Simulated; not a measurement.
# What PBE and G₀W₀@PBE cost for BaI2

The system is a crystal of composition BaI2. A run at the G₀W₀@PBE level (3 atoms, 4×4×4 k mesh) finished in 7.9 min, on 2 threads of an Arm Neoverse V1.

Cell: 3 atoms, space group Fm-3m, edges of 5.830 Å, angles of 60°, 46.72 Å³ per atom. Single points, run with an electronic-structure code. Settings: no spin polarisation.

| Method | Basis | k mesh | Gap (eV) | Pressure (GPa) | Wall time | Hardware | Notes |
| --- | --- | --- | --- | --- | --- | --- | --- |
| PBE | PAW, 420 eV | 6×6×6 | 3.57 | 0.7 | 6.4 s | 2 threads, Arm Neoverse V1 | also forces, stress and bands on a path |
| r²SCAN | PAW, 500 eV | 4×4×4 | 3.98 | 0.6 | 5.7 s | 4 threads, Arm Neoverse N1 | also forces and stress |
| HSE06 | PAW, 420 eV | 4×4×4 | 4.48 | 0.5 | 2.5 min | 2 threads, Arm Neoverse V1 | also forces, stress and bands on a path |
| PBE0 | PAW, 420 eV | 4×4×4 | 5.18 | 0.5 | 2.4 min | 2 threads, Arm Neoverse V1 | also forces, stress and bands on a path |
| G₀W₀@PBE | PAW, 420 eV | 4×4×4 | 5.20 | – | 7.9 min | 2 threads, Arm Neoverse V1 | 418 empty bands; screening to 120 eV; contour deformation |

No ratio to PBE is drawn for the higher levels, since the runs differ in hardware or settings. The 5.20 eV of G₀W₀@PBE is a quasiparticle gap; its starting point has 3.57 eV.

Starting cell: 3 atoms, space group Fm-3m, edges of 5.804 Å, angles of 60°, 46.12 Å³ per atom. Relaxations of cell and atoms, run with an electronic-structure code. Settings: a 6×6×6 k mesh; no spin polarisation. Each one ran with 2 threads of an Arm Neoverse V1.

| Method | Basis | Relaxed volume (Å³/atom) | Gap (eV) | Wall time |
| --- | --- | --- | --- | --- |
| PBE-D4 | PAW, 420 eV | 46.10 | 3.56 | 9.5 s |
| r²SCAN+rVV10 | PAW, 500 eV | 46.72 | 3.88 | 43 s |

No cost ratio is given, since the runs differ in settings.

The G₀W₀@PBE run was launched with `dft run input.yaml --threads 2 --pin off --max-ram 2211MiB --backend cpu --events-out ev --progress --plain --runs-dir out`.

Times are wall-clock times, each measured once on a shared host, where other jobs can slow it. The program was a development build of December 2026, and later builds may differ in speed. Gaps are read on the k mesh, which can miss the band edges. The results hold for the settings shown, and need not be converged.
